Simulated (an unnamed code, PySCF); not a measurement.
WOClF3 at 14 levels of theory: results, times and hardware

WOClF3 (SMILES [O]=[W]([F])([F])([F])[Cl]) has 6 atoms, and is taken here as neutral and with spin multiplicity 1. A run at the CCSD(T)/def2-TZVPP level (222 basis functions) finished in 4.5 min in the unnamed code, on 4 threads of an Arm Neoverse V2.

Neighbour distances: W–Cl 2.27 Å, W–F 1.85 Å, W–O 1.67 Å. Single points, computed with the unnamed code. Settings: core potential. Hardware for each run: 4 threads of an Arm Neoverse V2.

Method     Basis                       Energy (hartree)  Correlation energy (hartree)  HOMO–LUMO gap (eV)  Dipole (D)  Wall time  Notes
LDA        def2-TZVPP (222 functions)  −898.52755        –                             3.77                –           1.1 s
revPBE-D4  def2-TZVPP (222 functions)  −902.40134        –                             3.85                –           1.8 s
B97M-V     def2-TZVPP (222 functions)  −902.27081        –                             –                   –           8.5 s
r²SCAN-D4  def2-TZVPP (222 functions)  −902.38268        –                             4.21                0.69        4.9 s      also forces
BHLYP-D4   def2-TZVPP (222 functions)  −902.21119        –                             8.25                –           2.9 s
HSE06-D4   def2-TZVPP (222 functions)  −901.96145        –                             5.23                –           3.2 s
PBE0-D4    def2-TZVPP (222 functions)  −901.98472        –                             6.02                –           2.7 s
PBE-QIDH   def2-TZVPP (222 functions)  −901.75128        –                             –                   –           6.0 s      9 frozen orbitals
MP2        def2-QZVPP (379 functions)  −901.36332        −1.85861                      –                   –           14 s       9 frozen orbitals
RPA@PBE    def2-TZVPP (222 functions)  −901.79598        −2.44252                      –                   –           6.5 s      9 frozen orbitals
CCSD(T)    def2-TZVPP (222 functions)  −901.19122        −1.71788                      –                   –           4.5 min    9 frozen orbitals

With matching settings and hardware, PBE-QIDH/def2-TZVPP took about 5.2 times as long as LDA/def2-TZVPP, RPA@PBE/def2-TZVPP about 5.7 times and CCSD(T)/def2-TZVPP about 240 times. No ratio to LDA/def2-TZVPP is drawn for r²SCAN-D4/def2-TZVPP or MP2/def2-QZVPP, since the runs differ in settings.

Neighbour distances: W–Cl 2.27 Å, W–F 1.85 Å, W–O 1.67 Å. Single points with forces, computed with PySCF 2.14.0. Settings: core potential. Each one ran with 1 thread of an Intel Xeon at 2.7 GHz.

Method  Basis                      Energy (hartree)  Correlation energy (hartree)  HOMO–LUMO gap (eV)  Dipole (D)  Notes
r²SCAN  def2-SVP (106 functions)   −901.72685        –                             4.09                0.58
HF      def2-SVP (106 functions)   −898.79311        –                             12.90               0.88
PBE0    def2-SVP (106 functions)   −901.32885        –                             5.88                0.66
MP2     def2-SVPD (154 functions)  −900.16800        −1.34079                      –                   –           9 frozen orbitals

The CCSD(T)/def2-TZVPP run was launched with:
    dft run in.yaml --threads 4 --pin off --events-out ev --progress --plain --max-ram 10444MiB

Times are wall-clock times, each measured once on a host shared with other jobs, which makes it rough. The times of the unnamed code are those of a development build of December 2026. Unless noted, its times include a search for a lower state from other starts. The results hold for the settings shown, and need not be converged.
